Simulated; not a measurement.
# The cost of calculations on AlBSiH3O

AlBSiH3O (SMILES B=[Si+][O][AlH2]) has 7 atoms, and is taken here with a charge of +1 and with spin multiplicity 1. A run at the CCSD(T)/def2-TZVPP level (188 basis functions) took 35 s, on 2 threads of an Arm Neoverse V1.

Neighbour distances include: Si–O 1.57 Å, Al–O 1.76 Å, B–Si 2.13 Å, Al–H 1.56 Å. Single points, run with an electronic-structure code. Settings: def2-TZVPP (188 functions). Each one ran with 2 threads of an Arm Neoverse V1.
- PBE-D4: 3.0 s; energy −633.11676 hartree
- r²SCAN-D4: 5.5 s; energy −633.41090 hartree
- B3LYP-D4: 2.6 s; energy −633.58795 hartree
- PBE0-D4: 2.7 s; energy −633.16672 hartree, HOMO–LUMO gap 2.99 eV
- ωB97M-V: 9.5 s; energy −633.45789 hartree
- CCSD(T) (12 frozen orbitals): 35 s; energy −632.45040 hartree, correlation energy −0.53144 hartree

With matching settings and hardware, r²SCAN-D4 took about 1.9 times as long as PBE-D4, ωB97M-V about 3.2 times and CCSD(T) about 12 times.

The CCSD(T) run was launched with `dft run in.yaml --threads 2 --pin off --events-out ev --progress --plain --max-ram 4352MiB`.

Times are wall-clock times, each measured once on a shared host, where other jobs can slow it. The program was a development build of December 2026, and later builds may differ in speed. Unless noted, its times include a search for a lower state from other starts. The results hold for the settings shown, and need not be converged.
